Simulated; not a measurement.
# What PBE and HSE06 cost for LiHf7HO16

The system is a supercell of composition LiHf7HO16. A run at the HSE06 level (25 atoms, 1×1×1 shifted k mesh) needed 42 s, on 8 threads of an Arm Neoverse V1, building on an earlier run. Every run below took under a minute.

Cell: 25 atoms, edges of 7.471, 6.784 and 7.336 Å, angles of 63.8°, 65.7° and 61.7°, 11.36 Å³ per atom. Single points with forces, run with an electronic-structure code. Settings: a 1×1×1 shifted k mesh; no spin polarisation. Each one ran with 8 threads of an Arm Neoverse V1.

| Method | Basis | Gap (eV) | Largest force (eV/Å) | Wall time | Notes |
| --- | --- | --- | --- | --- | --- |
| PBE | PAW (an earlier set), 550 eV | 0.19 | 0.006 | 4.8 s |  |
| r²SCAN | PAW (an earlier set), 500 eV | 0.20 | 0.426 | 6.3 s |  |
| HSE06 | PAW (an earlier set), 420 eV | 0.89 | 0.681 | 42 s | started from an earlier run; also populations and analysis of states |

No ratio to PBE is drawn for r²SCAN or HSE06, since the runs differ in settings. At one k point in this cell, the results of HSE06 may be off.

The HSE06 run was launched with `dft run input.yaml --threads 8 --pin off --max-ram 18841MiB --backend cpu --events-out ev --progress --plain --runs-dir out`.

Each time is the wall time of a single run on a shared host, where other jobs can slow it. The program was a development build of December 2026, and later builds may differ in speed. Gaps lie between the cell's highest filled and lowest empty level on the k mesh. The 1×1×1 mesh is coarse, and a denser one would cost more. Results belong to these settings; their convergence is not shown here.
